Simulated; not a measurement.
# The cost of calculations on Cs2Th6F25

The system is a periodic cell of composition Cs2Th6F25. A run at the r²SCAN level (33 atoms, 5×5×4 k mesh) took 3.0 min, on 1 thread of an Intel Xeon 6975P-C (Granite Rapids). Every run below took under five minutes.

Starting cell: 33 atoms, space group P6/mmm, edges of 8.261, 8.261 and 8.652 Å, angles of 90°, 90° and 120°, 15.49 Å³ per atom. Relaxation of the atoms, run with an electronic-structure code. Further output: populations and field gradients. Settings: plane waves to 420 eV with PAW; a 5×5×4 k mesh; no spin polarisation. PBE took 2.8 min on 1 thread of an Intel Xeon 6975P-C (Granite Rapids). Result: no gap.

Cell: 33 atoms, space group P6/mmm, edges of 8.261, 8.261 and 8.652 Å, angles of 90°, 90° and 120°, 15.49 Å³ per atom. Single point with forces, stress, populations and field gradients, computed with an electronic-structure code. Settings: plane waves to 500 eV with PAW; a 5×5×4 k mesh; no spin polarisation. r²SCAN took 3.0 min on 1 thread of an Intel Xeon 6975P-C (Granite Rapids). Result: no gap, pressure 2.9 GPa, largest force 0.122 eV/Å.

The r²SCAN run was launched with `dft run input.yaml --threads 1 --pin off --max-ram 3072MiB --backend cpu --events-out ev --progress --plain --runs-dir out`.

Each time is the wall time of a single run on a shared host, where other jobs can slow it. The program was a development build of December 2026, and later builds may differ in speed. Results belong to these settings; their convergence is not shown here.
